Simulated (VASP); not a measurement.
PdHg3Br3Cl2: results and run times by method

The system is a crystal of composition PdHg3Br3Cl2. A run at the r²SCAN level (9 atoms, 6×6×4 k mesh) finished in 22 min in VASP, with 1 MPI rank on an AMD EPYC (Zen 5).

Cell: 9 atoms, space group P4/mmm, edges of 5.416, 5.416 and 10.422 Å, angles of 90°, 33.96 Å³ per atom. Single points with forces and stress, computed with VASP 6.6.1. Settings: a 6×6×4 k mesh; no spin polarisation.

Method  Basis                                     Gap (eV)  Pressure (GPa)  Largest force (eV/Å)  Wall time  Hardware
PBE     PAW (Br, Cl, Hg_sv_GW, Pd_sv_GW), 630 eV  none      −0.1            0.029                 25 min     1 MPI rank, Intel Xeon Platinum 8259CL (Cascade Lake)
r²SCAN  PAW (Br, Cl, Hg, Pd), 550 eV              none      −1.1            0.124                 22 min     1 MPI rank, AMD EPYC (Zen 5)

No ratio is drawn from the two times, since the runs differ in hardware and settings. The time of r²SCAN includes a first step with PBE, which took 6.4 min.

Each step of the r²SCAN run was launched with:
    mpirun -np 1 vasp_std > vasp.out

Each time is the wall time of a single run on a shared host, where other jobs can slow it. Results belong to these settings; their convergence is not shown here.
